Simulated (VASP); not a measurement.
# Cd3SnO: results and run times by method

The system is a crystal of composition Cd3SnO. A run at the r²SCAN level (5 atoms, 10×10×4 k mesh) needed 11 min in VASP, with 1 MPI rank on an Intel Xeon.

Cell: 5 atoms, space group P4/mmm, edges of 3.285, 3.285 and 10.077 Å, angles of 90°, 21.74 Å³ per atom. Single points with forces and stress, computed with VASP 6.6.1. Settings: a 10×10×4 k mesh; no spin polarisation.
- PBE (plane waves to 600 eV with PAW (Cd, O, Sn_d)): 4.2 min with 1 MPI rank on an AMD EPYC (Zen 5); no gap, pressure 0.1 GPa, largest force 0.008 eV/Å
- r²SCAN (plane waves to 660 eV with PAW (Cd, O, Sn_d)): 11 min with 1 MPI rank on an Intel Xeon; no gap, pressure −2.6 GPa, largest force 0.010 eV/Å

No cost ratio is given, since the runs differ in hardware and settings. The time of r²SCAN includes a first step with PBE, which took 3.0 min.

Each step of the r²SCAN run was launched with `mpirun -np 1 vasp_std > vasp.out`.

Each time is the wall time of a single run on a host shared with other jobs, which makes it rough. Results belong to these settings; their convergence is not shown here.
